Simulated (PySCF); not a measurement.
# The cost of calculations on C6H9F

C6H9F (SMILES C=CC(C)=CCF) has 16 atoms, and is taken here as neutral and with spin multiplicity 1. An NMR calculation at the PBE0/pcSseg-1 level (164 basis functions) took 14 s in PySCF, on 1 thread of an Arm Neoverse V2.

Neighbour distances: C–F 1.37 Å, C–C 1.33 to 1.50 Å, C–H 1.08 to 1.10 Å. NMR calculations, run with PySCF 2.14.0 (with in-house routines). Settings: pcSseg-1 (164 functions); density fitting. Hardware for each run: 1 thread of an Arm Neoverse V2.
- BHandHLYP: 12 s; mean C shielding 78.8 ppm, mean H shielding 27.47 ppm, HOMO–LUMO gap 7.64 eV
- PBE0 (also field gradients): 14 s; mean C shielding 79.4 ppm, mean H shielding 27.21 ppm, HOMO–LUMO gap 5.73 eV

No cost ratio is given, since the runs differ in settings.

Times are wall-clock times, each measured once on a host shared with other jobs, which makes it rough. Results belong to these settings; their convergence is not shown here.
